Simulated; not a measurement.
# InBrF2 at 11 levels of theory: results, times and hardware

InBrF2 (SMILES [F][In]([F])[Br]) has 4 atoms, and is taken here as neutral and with spin multiplicity 3, which need not be its ground state. A run at the CCSD(T)/def2-SVP level (86 basis functions) needed 2.9 min, on 1 thread of an Arm Neoverse V2. Every run below took under five minutes.

Neighbour distances: In–Br 2.41 Å, In–F 1.92 Å. Single points, run with an electronic-structure code. Settings: def2-SVP (86 functions); unrestricted; core potential. Each one ran with 1 thread of an Arm Neoverse V2.

| Method | Energy (hartree) | Correlation energy (hartree) | Wall time | Notes |
| --- | --- | --- | --- | --- |
| PBE | −2962.86756 | – | 60 s |  |
| revPBE | −2963.19754 | – | 59 s |  |
| r²SCAN | −2963.41112 | – | 1.8 min |  |
| HF | −2959.94266 | – | 18 s |  |
| B3LYP | −2963.51481 | – | 58 s |  |
| HSE06 | −2962.92947 | – | 58 s |  |
| PBE0 | −2962.93305 | – | 46 s |  |
| B2PLYP | −2962.59868 | – | 62 s | 15 frozen orbitals |
| MP2 | −2960.60924 | −0.66658 | 32 s | 15 frozen orbitals |
| RPA@PBE | −2960.90200 | −1.07840 | 72 s | 15 frozen orbitals |
| CCSD(T) | −2960.63341 | −0.69075 | 2.9 min | 15 frozen orbitals |

No ratio to PBE is drawn for the higher levels, because of different settings or searches for a lower state. MP2 gives 96 % of the correlation energy of CCSD(T).

The CCSD(T) run was launched with `dft run molecule.yaml --threads 1 --pin off --max-ram 2610MiB --events-out events.jsonl --progress --plain --runs-dir runs`.

Each time is the wall time of a single run on a shared host, where other jobs can slow it. The program was a development build of December 2026, and later builds may differ in speed. Unless noted, its times include a search for a lower state from other starts. Results belong to these settings; their convergence is not shown here.
